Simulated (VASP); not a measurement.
# The cost of calculations on Hf7AuO16

The system is a supercell of composition Hf7AuO16 with a charge of −1 per cell. A run at the r²SCAN level (24 atoms, 3×3×3 k mesh) needed 19 min in VASP, with 1 MPI rank on an Intel Xeon Platinum 8259CL (Cascade Lake).

Cell: 24 atoms, edges of 7.234 Å, angles of 60°, 11.15 Å³ per atom. Single points with forces and stress, computed with VASP 6.6.1. Settings: plane waves to 520 eV with PAW (Au, Hf_pv, O); a 3×3×3 k mesh; no spin polarisation. Each one ran with 1 MPI rank on an Intel Xeon Platinum 8259CL (Cascade Lake).
- PBE: 5.2 min; no gap, largest force 0.092 eV/Å
- r²SCAN (also field gradients): 19 min; no gap, largest force 0.138 eV/Å

No ratio is drawn from the two times, since the runs differ in settings. The time of r²SCAN includes a first step with PBE, which took 3.9 min.

Each step of the r²SCAN run was launched with `mpirun -np 1 vasp_std > vasp.out`.

Times are wall-clock times, each measured once on a shared host, where other jobs can slow it. The results hold for the settings shown, and need not be converged.
